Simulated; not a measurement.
# CdGa15N15 at 3 levels of theory: results, times and hardware

The system is a supercell of composition CdGa15N15 with a charge of −1 per cell. A run at the HSE06 level (31 atoms, 1×1×1 shifted k mesh) took 2.0 min, on 8 threads of an Arm Neoverse V2, building on an earlier run. Every run below took under five minutes.

Cell: 31 atoms, edges of 6.437, 6.437 and 10.487 Å, angles of 90°, 90° and 120°, 12.14 Å³ per atom. Single points with forces, run with an electronic-structure code. Settings: a 1×1×1 shifted k mesh; spin-polarised; total moment held. Hardware for each run: 8 threads of an Arm Neoverse V2.
- PBE (plane waves to 550 eV with PAW (an earlier set)): 9.3 s; gap 0.52 eV, largest force 0.038 eV/Å, net moment 1.00 μB
- r²SCAN (plane waves to 500 eV with PAW (an earlier set)): 15 s; gap 0.93 eV, largest force 0.247 eV/Å, net moment 1.00 μB
- HSE06 (plane waves to 420 eV with PAW (an earlier set); started from an earlier run; also populations, field gradients and analysis of states): 2.0 min; gap 1.42 eV, largest force 0.340 eV/Å, net moment 1.00 μB

No ratio to PBE is drawn for r²SCAN or HSE06, since the runs differ in settings. At one k point in this cell, the results of HSE06 may be off.

The HSE06 run was launched with `dft run input.yaml --threads 8 --pin off --max-ram 19783MiB --backend cpu --events-out ev --progress --plain --runs-dir out`.

Each time is the wall time of a single run on a host shared with other jobs, which makes it rough. The times of the program are those of a development build of December 2026. With spin, its times can include a search for a lower state. Gaps lie between the cell's highest filled and lowest empty level on the k mesh. The 1×1×1 mesh is coarse, and a denser one would cost more. The results hold for the settings shown, and need not be converged.
